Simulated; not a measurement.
# The cost of calculations on C2H8AlF

C2H8AlF has 12 atoms, and is taken here as neutral and with spin multiplicity 1. A geometry optimisation at the PBE0-D4/def2-SVP level (100 basis functions) needed 44 s, on 2 threads of an Arm Neoverse V2. Every run below took under a minute.

Neighbour distances at the start: Al–F 1.67 Å, Al–C 1.95 to 1.96 Å, C–H 1.10 to 1.11 Å, H–H 0.71 Å. No bond of normal length joins C2H6AlF and H2, which come within 2.25 Å. Geometry optimisation, run with an electronic-structure code. Settings: def2-SVP (100 functions). PBE0-D4 took 44 s on 2 threads of an Arm Neoverse V2. Result: energy −422.83462 hartree, dipole 2.17 D.

Neighbour distances at the start: Al–F 1.69 Å, Al–C 1.97 to 1.98 Å, C–H 1.10 to 1.11 Å, H–H 0.71 Å. No bond of normal length joins C2H6AlF and H2, which come within 2.13 Å. Geometry optimisation, computed with an electronic-structure code. Settings: 6-31G* (80 functions). revPBE took 52 s on 1 thread of an Arm Neoverse V2. Result: energy −423.22188 hartree, dipole 1.90 D.

The PBE0-D4/def2-SVP run was launched with `dft run input.yaml --threads 2 --pin off --max-ram 3072MiB --backend cpu --events-out ev --progress --plain --runs-dir out`.

Each time is the wall time of a single run on a shared host, where other jobs can slow it. The times of the program are those of a development build of December 2026. Unless noted, its times include a search for a lower state from other starts. The results hold for the settings shown, and need not be converged.
